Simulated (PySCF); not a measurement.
# Timings for C8H7N: BP86 and PBE0

C8H7N (SMILES CC#Cc1cccnc1) has 16 atoms, and is taken here as neutral and with spin multiplicity 1. An NMR calculation at the PBE0/pcSseg-1 level (188 basis functions) needed 33 s in PySCF, on 1 thread of an Intel Xeon Platinum 8488C (Sapphire Rapids). Every run below took under a minute.

Neighbour distances: C–N 1.32 Å, C–C 1.20 to 1.44 Å, C–H 1.08 to 1.09 Å. NMR calculations, run with PySCF 2.14.0 (with in-house routines). Settings: density fitting. Each run used 1 thread of an Intel Xeon Platinum 8488C (Sapphire Rapids).
- BP86 (6-311G**, 204 functions; also fields on a grid): 53 s; mean C shielding 76.4 ppm, mean H shielding 26.41 ppm, HOMO–LUMO gap 3.82 eV
- PBE0 (pcSseg-1, 188 functions; also field gradients): 33 s; mean C shielding 74.2 ppm, mean H shielding 25.99 ppm, HOMO–LUMO gap 5.74 eV

No ratio is drawn from the two times, since the runs differ in settings.

Each time is the wall time of a single run on a shared host, where other jobs can slow it. The results hold for the settings shown, and need not be converged.
